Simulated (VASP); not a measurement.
# K2TaCl6: results and run times by method

The system is a crystal of composition K2TaCl6. A relaxation of cell and atoms at the r²SCAN level (18 atoms, 4×4×4 k mesh) finished in 78 min in VASP, with 4 MPI ranks on an AMD EPYC 9R45 (Zen 5).

Starting cell: 18 atoms, space group P4/mnc, edges of 6.849, 6.849 and 10.248 Å, angles of 90°, 26.71 Å³ per atom. Relaxations of cell and atoms, run with VASP 6.6.1. Settings: plane waves to 600 eV with PAW (Cl, K_sv, Ta_pv); a 4×4×4 k mesh; no spin polarisation.
- LDA: 68 min with 4 MPI ranks on an Intel Xeon Platinum 8488C (Sapphire Rapids); relaxed volume 23.92 Å³/atom, no gap
- PBEsol: 1.8 h with 4 MPI ranks on an Intel Xeon Platinum 8488C (Sapphire Rapids); relaxed volume 26.22 Å³/atom, no gap
- r²SCAN: 78 min with 4 MPI ranks on an AMD EPYC 9R45 (Zen 5); relaxed volume 27.05 Å³/atom, no gap

No ratio to LDA is drawn for r²SCAN, since the runs differ in hardware. The cell relaxes to 27.05 Å³ per atom with r²SCAN, against 23.92 with LDA.

The r²SCAN run was launched with `mpirun -np 4 vasp_std > vasp.out`.

Times are wall-clock times, each measured once on a host shared with other jobs, which makes it rough. Results belong to these settings; their convergence is not shown here.
